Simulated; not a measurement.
C2H6O4W: results and run times by method

C2H6O4W (SMILES C[O][W](=[O])(=[O])[O]C) has 13 atoms, and is taken here as neutral and with spin multiplicity 1. A run at the CCSD(T)/def2-TZVPP level (326 basis functions) finished in 22 s, on one NVIDIA H100 GPU and 2 threads of an AMD EPYC 7R13 (Zen 3). Every run below took under a minute.

Neighbour distances: W–O 1.71 to 1.86 Å, C–O 1.41 Å, C–H 1.09 Å. Single points, computed with an electronic-structure code. Settings: core potential. Hardware for each run: one NVIDIA H100 GPU and 2 threads of an AMD EPYC 7R13 (Zen 3).

Method     Basis                       Energy (hartree)  Correlation energy (hartree)  HOMO–LUMO gap (eV)  Dipole (D)  Wall time  Notes
LDA        def2-TZVPP (326 functions)  −445.20445        –                             4.82                –           2.3 s
BLYP-D4    def2-TZVPP (326 functions)  −448.12478        –                             4.83                –           1.9 s
B97M-V     def2-TZVPP (326 functions)  −448.08545        –                             5.40                –           4.0 s
r²SCAN-D4  def2-TZVPP (326 functions)  −448.03192        –                             5.31                3.09        3.4 s      also forces
BHLYP-D4   def2-TZVPP (326 functions)  −447.82672        –                             9.63                –           3.7 s
HSE06-D4   def2-TZVPP (326 functions)  −447.72884        –                             6.43                –           4.5 s
PBE0-D4    def2-TZVPP (326 functions)  −447.74747        –                             7.21                –           2.4 s
B2PLYP     def2-TZVPP (326 functions)  −447.80536        –                             –                   –           5.5 s      6 frozen orbitals
MP2        def2-QZVPP (603 functions)  −447.36423        −1.96747                      –                   –           4.7 s      6 frozen orbitals
RPA@PBE    def2-TZVPP (326 functions)  −447.93610        −2.67458                      –                   –           8.0 s      6 frozen orbitals
CCSD(T)    def2-TZVPP (326 functions)  −447.23570        −1.85760                      –                   –           22 s       6 frozen orbitals

No ratio to LDA/def2-TZVPP is drawn for the higher levels, because of different settings or a GPU on a shared host.

The CCSD(T)/def2-TZVPP run was launched with:
    dft run in.yaml --threads 2 --pin off --events-out ev --progress --plain --max-ram 22528MiB --backend cuda --devices 0, --max-vram 18GiB

Each time is the wall time of a single run on a shared host, where other jobs can slow it. Other jobs may have used the GPU too. The program was a development build of December 2026, and later builds may differ in speed. Unless noted, its times include a search for a lower state from other starts. The results hold for the settings shown, and need not be converged.
